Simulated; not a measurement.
# Bi2S2O: results and run times by method

The system is a crystal of composition Bi2S2O. A run at the G₀W₀@PBEsol level (10 atoms, 4×4×2 k mesh) needed 11 s, on one NVIDIA H100 GPU and 2 threads of an AMD EPYC 7R13 (Zen 3).

Cell: 10 atoms, space group P4/nmm, edges of 3.954, 3.954 and 14.051 Å, angles of 90°, 21.97 Å³ per atom. Single points, run with an electronic-structure code. Settings: a 4×4×2 k mesh; no spin polarisation.

| Method | Basis | Gap (eV) | Pressure (GPa) | Largest force (eV/Å) | Wall time | Hardware | Notes |
| --- | --- | --- | --- | --- | --- | --- | --- |
| PBE | PAW, 420 eV | 0.98 | 2.2 | 0.397 | 1.4 s | 4 threads, Intel Xeon 6975P-C (Granite Rapids) | also forces and stress |
| r²SCAN | PAW, 500 eV | 1.19 | 0.3 | 0.100 | 9.5 s | 2 threads, Arm Neoverse V2 | also forces and stress |
| HSE06 | PAW, 420 eV | 1.39 | −0.7 | 0.211 | 52 s | 1 × NVIDIA H100 + 2 threads, AMD EPYC 7R13 (Zen 3) | also forces, stress, bands on a path and fields on a grid |
| PBE0 | PAW, 420 eV | 2.00 | −0.8 | 0.238 | 47 s | 1 × NVIDIA H100 + 2 threads, AMD EPYC 7R13 (Zen 3) | also forces, stress and bands on a path |
| G₀W₀@PBEsol | PAW, 420 eV | 1.17 | – | – | 11 s | 1 × NVIDIA H100 + 2 threads, AMD EPYC 7R13 (Zen 3) | 425 empty bands; screening to 90 eV; contour deformation |

No ratio to PBE is drawn for the higher levels, since the runs differ in hardware and settings. The gap is 0.41 eV wider with HSE06 than with PBE. The 1.17 eV of G₀W₀@PBEsol is a quasiparticle gap; its starting point has 0.93 eV.

The starting cell is the same as above. Relaxations of cell and atoms, computed with an electronic-structure code. Settings: no spin polarisation.

| Method | Basis | k mesh | Relaxed volume (Å³/atom) | Gap (eV) | Wall time | Hardware | Notes |
| --- | --- | --- | --- | --- | --- | --- | --- |
| PBE | PAW, 420 eV | 8×8×2 | 22.54 | 1.02 | 21 s | 4 threads, Intel Xeon 6975P-C (Granite Rapids) | also fields on a grid |
| r²SCAN+rVV10 | PAW, 500 eV | 8×8×4 | 21.68 | 1.16 | 61 s | 8 threads, Intel Xeon Platinum 8488C (Sapphire Rapids) |  |

No ratio is drawn from the two times, since the runs differ in hardware and settings.

The r²SCAN+rVV10 run was launched with `dft run input.yaml --threads 8 --pin off --max-ram 24576MiB --backend cpu --events-out ev --progress --plain --runs-dir out`.

Each time is the wall time of a single run on a shared host, where other jobs can slow it. Other jobs may have used the GPU too. The times of the program are those of a development build of December 2026. Gaps are read on the k mesh, which can miss the band edges. Results belong to these settings; their convergence is not shown here.
